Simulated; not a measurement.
# Timings for B2H2O4: PBE, B2GP-PLYP and more

B2H2O4 has 8 atoms, and is taken here with a charge of +1 and with spin multiplicity 2. A run at the B2GP-PLYP/cc-pVDZ level (94 basis functions) finished in 6.5 s, on 4 threads of an Intel Xeon Platinum 8259CL (Cascade Lake). Every run below took under ten seconds.

Neighbour distances: O–O 1.43 Å, B–O 1.34 to 1.39 Å, O–H 0.96 Å, B–H 1.20 Å. Single points, run with an electronic-structure code. Settings: unrestricted. Hardware for each run: 4 threads of an Intel Xeon Platinum 8259CL (Cascade Lake).

| Method | Basis | Energy (hartree) | Wall time | Notes |
| --- | --- | --- | --- | --- |
| PBE-D4 | def2-TZVP (198 functions) | −351.31806 | 2.3 s | no search from other starts; started from an earlier run |
| r²SCAN-D4 | def2-TZVP (198 functions) | −351.52134 | 4.3 s | no search from other starts; started from an earlier run |
| PBE0-D4 | def2-TZVP (198 functions) | −351.30027 | 3.8 s | no search from other starts; started from an earlier run |
| B2GP-PLYP | cc-pVDZ (94 functions) | −351.16629 | 6.5 s | 6 frozen orbitals |

No ratio to PBE-D4/def2-TZVP is drawn for r²SCAN-D4/def2-TZVP, PBE0-D4/def2-TZVP or B2GP-PLYP/cc-pVDZ, because of different settings or a start from an earlier run.

The B2GP-PLYP/cc-pVDZ run was launched with `dft run in.yaml --threads 4 --pin off --events-out ev --progress --plain --max-ram 3916MiB`.

Each time is the wall time of a single run on a shared host, where other jobs can slow it. The program was a development build of December 2026, and later builds may differ in speed. Unless noted, its times include a search for a lower state from other starts. Results belong to these settings; their convergence is not shown here.
